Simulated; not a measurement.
# What MP2 and CCSD(T) cost for CH5NO

CH5NO has 8 atoms, and is taken here with a charge of +1 and with spin multiplicity 2. A run at the CCSD(T)/def2-SVP level (67 basis functions) finished in 8.4 s, on 1 thread of an Arm Neoverse V1. Every run below took under ten seconds.

Neighbour distances: C–N 1.29 Å, O–H 0.98 Å, N–H 1.02 to 1.03 Å, C–H 1.09 Å. No bond of normal length joins CH3N and H2O, which come within 1.82 Å. Single points, computed with an electronic-structure code. Settings: unrestricted. Each one ran with 1 thread of an Arm Neoverse V1.

| Method | Basis | Energy (hartree) | Correlation energy (hartree) | Wall time | Notes |
| --- | --- | --- | --- | --- | --- |
| MP2 | def2-TZVPP (163 functions) | −170.43250 | −0.59390 | 4.2 s | 3 frozen orbitals |
| CCSD(T) | def2-SVP (67 functions) | −170.15471 | −0.51983 | 8.4 s | 3 frozen orbitals |

No cost ratio is given, since the runs differ in settings.

The CCSD(T)/def2-SVP run was launched with `dft run input.yaml --threads 1 --pin off --max-ram 2610MiB --events-out events.jsonl --progress --plain --runs-dir runs`.

Times are wall-clock times, each measured once on a shared host, where other jobs can slow it. The times of the program are those of a development build of December 2026. Unless noted, its times include a search for a lower state from other starts. The results hold for the settings shown, and need not be converged.
